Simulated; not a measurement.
# How long does PBE0 take for Ge4H2O9?

Ge4H2O9 has 15 atoms, and is taken here as neutral and with spin multiplicity 1. A run at the PBE0-D4/def2-TZVP level (483 basis functions) needed 72 s, on 4 threads of an Intel Xeon at 2.5 GHz, building on an earlier run. Every run below took under five minutes.

Neighbour distances: Ge–O 1.65 to 2.06 Å, O–O 1.37 to 1.59 Å, O–H 0.98 Å. Single points, computed with an electronic-structure code. Settings: def2-TZVP (483 functions); no search from other starts; started from an earlier run. Each run used 4 threads of an Intel Xeon at 2.5 GHz.

| Method | Energy (hartree) | HOMO–LUMO gap (eV) | Dipole (D) | Wall time | Notes |
| --- | --- | --- | --- | --- | --- |
| PBE-D4 | −8984.74079 | 2.04 | 9.00 | 29 s | also forces |
| r²SCAN-D4 | −8986.28959 | 2.37 | – | 40 s |  |
| PBE0-D4 | −8984.87249 | 4.26 | – | 72 s |  |

No ratio to PBE-D4 is drawn for r²SCAN-D4 or PBE0-D4, since the runs differ in settings.

The PBE0-D4 run was launched with `dft run in.yaml --threads 4 --pin off --events-out ev --progress --plain --max-ram 6963MiB`.

Each time is the wall time of a single run on a shared host, where other jobs can slow it. The program was a development build of December 2026, and later builds may differ in speed. The results hold for the settings shown, and need not be converged.
